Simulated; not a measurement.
# Timings for CH5GaO2: LDA, CCSD(T) and more

CH5GaO2 (SMILES O[CH](O)[GaH2]) has 9 atoms, and is taken here as neutral and with spin multiplicity 1. A run at the CCSD(T)/def2-TZVPP level (211 basis functions) needed 88 s, on 4 threads of an Arm Neoverse V2.

Neighbour distances include: Ga–C 2.01 Å, C–O 1.41 Å, Ga–H 1.57 to 1.58 Å, O–H 0.96 Å. Single points, run with an electronic-structure code. Each run used 4 threads of an Arm Neoverse V2.

| Method | Basis | Energy (hartree) | Correlation energy (hartree) | HOMO–LUMO gap (eV) | Dipole (D) | Wall time | Notes |
| --- | --- | --- | --- | --- | --- | --- | --- |
| LDA | def2-TZVPP (211 functions) | −2111.97669 | – | 3.30 | – | 0.95 s |  |
| BLYP-D4 | def2-TZVPP (211 functions) | −2116.49722 | – | 3.40 | – | 1.5 s |  |
| B97M-V | def2-TZVPP (211 functions) | −2116.04495 | – | 3.84 | – | 6.5 s |  |
| r²SCAN-D4 | def2-TZVPP (211 functions) | −2116.35230 | – | 3.97 | 0.51 | 3.5 s | also forces |
| HSE06-D4 | def2-TZVPP (211 functions) | −2115.99305 | – | 4.80 | – | 2.4 s |  |
| PBE0-D4 | def2-TZVPP (211 functions) | −2116.00310 | – | 5.57 | – | 2.1 s |  |
| r²SCAN0-D4 | def2-TZVPP (211 functions) | −2116.29775 | – | 5.91 | – | 3.6 s |  |
| PBE-QIDH | def2-TZVPP (211 functions) | −2115.63422 | – | – | – | 3.9 s | 12 frozen orbitals |
| MP2 | def2-QZVPP (410 functions) | −2115.02820 | −1.18416 | – | – | 15 s | 12 frozen orbitals |
| RPA@PBE | def2-TZVPP (211 functions) | −2115.11596 | −1.38830 | – | – | 3.7 s | 12 frozen orbitals |
| CCSD(T) | def2-TZVPP (211 functions) | −2114.73133 | −0.93683 | – | – | 88 s | 12 frozen orbitals |

At the same numerical settings on the same kind of machine, PBE-QIDH/def2-TZVPP took about 2.6 times as long as BLYP-D4/def2-TZVPP, RPA@PBE/def2-TZVPP about 2.5 times and CCSD(T)/def2-TZVPP about 59 times. No ratio to BLYP-D4/def2-TZVPP is drawn for r²SCAN-D4/def2-TZVPP or MP2/def2-QZVPP, since the runs differ in settings.

The CCSD(T)/def2-TZVPP run was launched with `dft run in.yaml --threads 4 --pin off --events-out ev --progress --plain --max-ram 10444MiB`.

Times are wall-clock times, each measured once on a shared host, where other jobs can slow it. The program was a development build of December 2026, and later builds may differ in speed. Unless noted, its times include a search for a lower state from other starts. The results hold for the settings shown, and need not be converged.
